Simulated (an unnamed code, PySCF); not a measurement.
How long does CCSD(T) take for CH5FGe?

CH5FGe has 8 atoms, and is taken here as neutral and with spin multiplicity 1. A run at the CCSD(T)/def2-TZVPP level (180 basis functions) needed 43 s in the unnamed code, on 4 threads of an Arm Neoverse V1, building on an earlier run.

Neighbour distances: Ge–F 1.75 Å, Ge–C 1.94 Å, Ge–H 1.54 Å, C–H 1.09 Å. Single points, computed with the unnamed code. Settings: no search from other starts; started from an earlier run. Each run used 4 threads of an Arm Neoverse V1.

Method      Basis                       Energy (hartree)  Correlation energy (hartree)  HOMO–LUMO gap (eV)  Dipole (D)  Wall time  Notes
LDA         def2-TZVP (140 functions)   −2213.85314       –                             6.99                –           1.0 s
PBE-D4      def2-TZVP (140 functions)   −2217.58604       –                             7.15                –           1.5 s
r²SCAN-D4   def2-TZVP (140 functions)   −2217.98224       –                             7.88                2.42        2.7 s      also forces
HF          def2-TZVP (140 functions)   −2215.68652       –                             15.77               –           2.1 s
BHLYP-D4    def2-TZVP (140 functions)   −2217.98062       –                             11.61               –           2.1 s
PBE0-D4     def2-TZVP (140 functions)   −2217.65097       –                             9.48                –           2.1 s
r²SCANh-D4  def2-TZVP (140 functions)   −2217.96780       –                             8.71                –           2.5 s
PBE-QIDH    def2-TZVP (140 functions)   −2217.30206       –                             –                   –           2.6 s      11 frozen orbitals
MP2         def2-TZVP (140 functions)   −2216.36460       −0.67805                      –                   –           2.1 s      11 frozen orbitals
RPA@PBE     def2-TZVP (140 functions)   −2216.71190       −1.07739                      –                   –           2.0 s      11 frozen orbitals
CCSD(T)     def2-TZVPP (180 functions)  −2216.42600       −0.73793                      –                   –           43 s       11 frozen orbitals

No ratio to PBE-D4/def2-TZVP is drawn for the higher levels, because of different settings or a start from an earlier run. A busy host probably lengthened the run of HF/def2-TZVP.

Neighbour distances: Ge–F 1.75 Å, Ge–C 1.94 Å, Ge–H 1.54 Å, C–H 1.09 Å. Single points, run with PySCF 2.14.0.

Method   Basis                    Energy (hartree)  Correlation energy (hartree)  HOMO–LUMO gap (eV)  Dipole (D)  Notes
BLYP     STO-3G (33 functions)    −2191.92981       –                             7.21                0.73        also forces
r²SCAN   cc-pVDZ (80 functions)   −2217.88179       –                             7.96                2.42
HF       def2-SVP (85 functions)  −2215.24800       –                             16.29               2.77        also forces
PBE0     def2-SVP (85 functions)  −2217.21340       –                             9.67                2.46        also forces
B2PLYP   6-31G (55 functions)     −2217.06103       –                             –                   –           11 frozen orbitals
CCSD(T)  cc-pVDZ (80 functions)   −2216.09314       −0.50068                      –                   –           11 frozen orbitals

The CCSD(T)/def2-TZVPP run was launched with:
    dft run in.yaml --threads 4 --pin off --events-out ev --progress --plain --max-ram 3916MiB

Each time is the wall time of a single run on a shared host, where other jobs can slow it. The unnamed code was a development build of December 2026, and later builds may differ in speed. The results hold for the settings shown, and need not be converged.
